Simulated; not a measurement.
# CsK at 2 levels of theory: results, times and hardware

The system is a crystal of composition CsK. A run at the r²SCAN level (4 atoms, 8×8×8 k mesh) needed 2.0 min, on 1 thread of an Arm Neoverse V2. Every run below took under five minutes.

Cell: 4 atoms, space group Fd-3m, edges of 8.061 Å, angles of 60°, 92.59 Å³ per atom. Single points with forces, stress, bands on a path, DOS, Bader charges and populations, computed with an electronic-structure code. Settings: an 8×8×8 k mesh; no spin polarisation. Each one ran with 1 thread of an Arm Neoverse V2.

| Method | Basis | Gap (eV) | Pressure (GPa) | Wall time | Notes |
| --- | --- | --- | --- | --- | --- |
| PBE | PAW, 420 eV | none | 0.0 | 71 s | also fields on a grid |
| r²SCAN | PAW, 500 eV | none | 0.1 | 2.0 min |  |

No cost ratio is given, since the runs differ in settings.

The r²SCAN run was launched with `dft run input.yaml --threads 1 --pin off --max-ram 2048MiB --backend cpu --events-out ev --progress --plain --runs-dir out`.

Times are wall-clock times, each measured once on a shared host, where other jobs can slow it. The times of the program are those of a development build of December 2026. The results hold for the settings shown, and need not be converged.
